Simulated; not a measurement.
# C2H4LiO2: results and run times by method

C2H4LiO2 has 9 atoms, and is taken here as neutral and with spin multiplicity 2. A run at the CCSD(T)/def2-SVP level (85 basis functions) took 20 s, on 2 threads of an Arm Neoverse V1. Every run below took under a minute.

Neighbour distances include: C–O 1.29 to 1.51 Å, C–C 1.50 Å, Li–O 1.79 to 1.87 Å, Li–C 2.25 Å. Single points, computed with an electronic-structure code. Settings: unrestricted. Each one ran with 2 threads of an Arm Neoverse V1.

| Method | Basis | Energy (hartree) | Correlation energy (hartree) | Dipole (D) | Wall time | Notes |
| --- | --- | --- | --- | --- | --- | --- |
| PBE0 | def2-TZVPD (207 functions) | −236.41682 | – | 4.60 | 8.7 s | also forces |
| MP2 | def2-TZVPP (199 functions) | −236.18540 | −0.84069 | – | 4.8 s | 4 frozen orbitals |
| CCSD(T) | def2-SVP (85 functions) | −235.76016 | −0.69147 | – | 20 s | 4 frozen orbitals |

No ratio to PBE0/def2-TZVPD is drawn for MP2/def2-TZVPP or CCSD(T)/def2-SVP, since the runs differ in settings.

Another geometry was used too. Neighbour distances include: C–O 1.29 to 1.47 Å, C–C 1.51 Å, Li–O 1.70 to 1.90 Å, Li–C 2.16 Å. Single point, computed with an electronic-structure code. Settings: def2-SVP (85 functions); unrestricted; no search from other starts. r²SCAN-D4 took 3.3 s on 2 threads of an Arm Neoverse V1. Result: energy −236.28798 hartree.

The CCSD(T)/def2-SVP run was launched with `dft run input.yaml --threads 2 --pin off --max-ram 4350MiB --events-out events.jsonl --progress --plain --runs-dir runs`.

Times are wall-clock times, each measured once on a shared host, where other jobs can slow it. The times of the program are those of a development build of December 2026. Unless noted, its times include a search for a lower state from other starts. The results hold for the settings shown, and need not be converged.
